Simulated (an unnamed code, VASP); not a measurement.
# InAl3As4 at 4 levels of theory: results, times and hardware

The system is a crystal of composition InAl3As4. A run at the HSE06 level (8 atoms, 4×4×2 k mesh) took 2.1 min in the unnamed code, on 4 threads of an Arm Neoverse V1.

Cell: 8 atoms, space group P-4m2, edges of 4.087, 4.087 and 11.571 Å, angles of 90°, 24.16 Å³ per atom. Single points with forces, stress and bands on a path, computed with the unnamed code. Settings: no spin polarisation. Hardware for each run: 4 threads of an Arm Neoverse V1.

| Method | Basis | k mesh | Gap (eV) | Pressure (GPa) | Largest force (eV/Å) | Wall time | Notes |
| --- | --- | --- | --- | --- | --- | --- | --- |
| PBE | PAW, 420 eV | 6×6×2 | 1.24 | 1.9 | 0.050 | 19 s | also fields on a grid |
| r²SCAN | PAW, 500 eV | 6×6×2 | 1.76 | 0.0 | 0.000 | 12 s |  |
| HSE06 | PAW, 420 eV | 4×4×2 | 2.04 | 0.2 | 0.017 | 2.1 min |  |
| PBE0 | PAW, 420 eV | 4×4×2 | 2.69 | 0.0 | 0.029 | 2.3 min |  |

No ratio to PBE is drawn for r²SCAN, HSE06 or PBE0, since the runs differ in settings.

Starting cell: 8 atoms, space group P-4m2, edges of 4.127, 4.127 and 11.679 Å, angles of 90°, 24.87 Å³ per atom. Relaxation of cell and atoms, run with VASP 6.6.1. Settings: plane waves to 550 eV with PAW (Al, As, In_d); a 6×6×2 k mesh; no spin polarisation. r²SCAN result: relaxed volume 24.14 Å³/atom, gap 1.75 eV.

The HSE06 run was launched with `dft run input.yaml --threads 4 --pin off --max-ram 6451MiB --backend cpu --events-out ev --progress --plain --runs-dir out`.

Times are wall-clock times, each measured once on a shared host, where other jobs can slow it. The times of the unnamed code are those of a development build of December 2026. Gaps are read on the k mesh, which can miss the band edges. Results belong to these settings; their convergence is not shown here.
